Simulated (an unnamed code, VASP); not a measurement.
# What r²SCAN cost for MgF2

The system is a crystal of composition MgF2. A relaxation of cell and atoms at the r²SCAN+rVV10 level (3 atoms, 12×12×6 k mesh) needed 32 s in the unnamed code, on 2 threads of an Arm Neoverse V2.

Starting cell: 3 atoms, space group P-3m1, edges of 3.078, 3.078 and 4.908 Å, angles of 90°, 90° and 120°, 13.42 Å³ per atom. Relaxation of cell and atoms, run with the unnamed code. Further output: fields on a grid. Settings: plane waves to 500 eV with PAW; a 12×12×6 k mesh; no spin polarisation. r²SCAN+rVV10 took 32 s on 2 threads of an Arm Neoverse V2. Result: relaxed volume 11.61 Å³/atom, gap 7.78 eV.

Another cell: 3 atoms, space group P-3m1, edges of 3.107, 3.107 and 4.801 Å, angles of 90°, 90° and 120°, 13.38 Å³ per atom. Single point with forces, stress and fields on a grid, run with VASP 6.6.1. Settings: plane waves to 600 eV with PAW (F, Mg); a 5×5×3 k mesh; no spin polarisation; PBE. Result: gap 6.83 eV, pressure −0.3 GPa, largest force 0.029 eV/Å.

The r²SCAN+rVV10 run was launched with `dft run input.yaml --threads 2 --pin off --max-ram 2211MiB --backend cpu --events-out ev --progress --plain --runs-dir out`.

Times are wall-clock times, each measured once on a shared host, where other jobs can slow it. The times of the unnamed code are those of a development build of December 2026. Gaps are read on the k mesh, which can miss the band edges. The results hold for the settings shown, and need not be converged.
